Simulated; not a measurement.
# Timings for GeSiH4ClF: ωB97 and revPBE0

GeSiH4ClF has 8 atoms, and is taken here with a charge of +1 and with spin multiplicity 2. A run at the revPBE0/pcseg-2 level (197 basis functions) needed 6.5 s, on 4 threads of an Arm Neoverse V1.

Neighbour distances include: Ge–Cl 2.16 Å, Ge–Si 2.39 Å, Si–F 1.60 Å, Ge–H 1.54 Å. Single point with forces, run with an electronic-structure code. Settings: 6-31G (70 functions); unrestricted. ωB97 took 3.1 s on 4 threads of an Arm Neoverse V1. Result: energy −2928.26391 hartree.

Another geometry was used too. Neighbour distances include: Ge–Cl 2.24 Å, Ge–Si 2.41 Å, Si–F 1.76 Å, Ge–H 1.66 to 1.75 Å. The geometry need not be a minimum. Single point, run with an electronic-structure code. Settings: pcseg-2 (197 functions); restricted open-shell; density fitting. revPBE0 took 6.5 s on 4 threads of an Arm Neoverse V1. Result: energy −2928.29965 hartree.

The revPBE0/pcseg-2 run was launched with `dft run in.yaml --threads 4 --pin off --events-out ev --progress --plain --max-ram 10444MiB`.

Each time is the wall time of a single run on a shared host, where other jobs can slow it. The times of the program are those of a development build of December 2026. Unless noted, its times include a search for a lower state from other starts. Results belong to these settings; their convergence is not shown here.
